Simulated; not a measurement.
# The cost of calculations on C6H7Ga

C6H7Ga (SMILES C#C[CH](C#C)[GaH][CH3]) has 14 atoms, and is taken here as neutral and with spin multiplicity 1. A run at the r²SCAN-D4/def2-SVP level (151 basis functions) finished in 8.1 s, on 2 threads of an Intel Xeon at 2.5 GHz (Skylake/Cascade Lake). Every run below took under ten seconds.

Neighbour distances: Ga–C 2.04 to 2.09 Å, C–C 1.20 to 1.45 Å, Ga–H 1.60 Å, C–H 1.05 to 1.10 Å. Single points, run with an electronic-structure code. Each run used 2 threads of an Intel Xeon at 2.5 GHz (Skylake/Cascade Lake).

| Method | Basis | Energy (hartree) | HOMO–LUMO gap (eV) | Wall time | Notes |
| --- | --- | --- | --- | --- | --- |
| r²SCAN-D4 | def2-SVP (151 functions) | −2156.97169 | 3.81 | 8.1 s | no search from other starts |
| HF | STO-3G (55 functions) | −2129.17523 | – | 7.2 s |  |

No ratio is drawn from the two times, since the runs differ in settings.

The r²SCAN-D4/def2-SVP run was launched with `dft run input.yaml --threads 2 --pin off --max-ram 5220MiB --events-out events.jsonl --progress --plain --runs-dir runs`.

Times are wall-clock times, each measured once on a host shared with other jobs, which makes it rough. The times of the program are those of a development build of December 2026. Unless noted, its times include a search for a lower state from other starts. Results belong to these settings; their convergence is not shown here.
